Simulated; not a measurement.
# What PBE and CCSD(T) cost for C3H4ClFO

C3H4ClFO (SMILES FC1(Cl)COC1) has 10 atoms, and is taken here as neutral and with spin multiplicity 1. A run at the CCSD(T)/def2-TZVPP level (253 basis functions) took 3.7 min, on 4 threads of an Arm Neoverse V1. Every run below took under five minutes.

Neighbour distances include: C–Cl 1.77 Å, C–F 1.35 Å, C–O 1.43 Å, C–C 1.53 Å. Single points, run with an electronic-structure code. Hardware for each run: 4 threads of an Arm Neoverse V1.

| Method | Basis | Energy (hartree) | Correlation energy (hartree) | HOMO–LUMO gap (eV) | Dipole (D) | Wall time | Notes |
| --- | --- | --- | --- | --- | --- | --- | --- |
| PBE-D4 | def2-TZVPP (253 functions) | −751.57944 | – | 5.67 | 0.38 | 2.6 s | also forces |
| r²SCAN-D4 | def2-TZVPP (253 functions) | −751.90513 | – | 6.31 | 0.43 | 5.0 s | also forces |
| B3LYP-D4 | def2-TZVPP (253 functions) | −752.10698 | – | 7.90 | 0.33 | 4.7 s | also forces |
| PBE0-D4 | def2-TZVPP (253 functions) | −751.62469 | – | 8.45 | – | 3.1 s |  |
| ωB97X-V | def2-TZVPP (253 functions) | −751.92578 | – | 13.24 | – | 8.0 s |  |
| B2PLYP | def2-TZVPP (253 functions) | −751.74217 | – | – | – | 5.5 s | 10 frozen orbitals |
| MP2 | def2-QZVPP (475 functions) | −751.09488 | −1.25510 | – | – | 24 s | 10 frozen orbitals |
| CCSD(T) | def2-TZVPP (253 functions) | −751.05974 | −1.24537 | – | – | 3.7 min | 10 frozen orbitals |

With matching settings and hardware, r²SCAN-D4/def2-TZVPP took about 1.9 times as long as PBE-D4/def2-TZVPP, and B3LYP-D4/def2-TZVPP about 1.8 times. No ratio to PBE-D4/def2-TZVPP is drawn for the other higher levels, since the runs differ in settings.

The CCSD(T)/def2-TZVPP run was launched with `dft run in.yaml --threads 4 --pin off --events-out ev --progress --plain --max-ram 10444MiB`.

Times are wall-clock times, each measured once on a host shared with other jobs, which makes it rough. The program was a development build of December 2026, and later builds may differ in speed. Unless noted, its times include a search for a lower state from other starts. The results hold for the settings shown, and need not be converged.
